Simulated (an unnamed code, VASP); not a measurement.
What r²SCAN cost for CsAsH4

The system is a crystal of composition CsAsH4. A relaxation of cell and atoms at the r²SCAN+rVV10 level (6 atoms, 8×8×8 k mesh) finished in 44 s in the unnamed code, on 2 threads of an Arm Neoverse V1.

Starting cell: 6 atoms, space group R-3m, edges of 7.573 Å, angles of 28°, 14.10 Å³ per atom. Relaxation of cell and atoms, run with the unnamed code. Settings: plane waves to 500 eV with PAW; an 8×8×8 k mesh; no spin polarisation. r²SCAN+rVV10 took 44 s on 2 threads of an Arm Neoverse V1. Result: relaxed volume 14.31 Å³/atom, no gap.

The cell is the same as at the start above. Single point with forces and stress, run with VASP 6.6.1. Settings: plane waves to 500 eV with PAW (As, Cs_sv, H); a 6×6×6 k mesh; no spin polarisation; PBEsol with 1 MPI rank on an AMD EPYC (Zen 5). Result: no gap, pressure 0.1 GPa.

The r²SCAN+rVV10 run was launched with:
    dft run input.yaml --threads 2 --pin off --max-ram 2211MiB --backend cpu --events-out ev --progress --plain --runs-dir out

Each time is the wall time of a single run on a host shared with other jobs, which makes it rough. The unnamed code was a development build of December 2026, and later builds may differ in speed. Results belong to these settings; their convergence is not shown here.
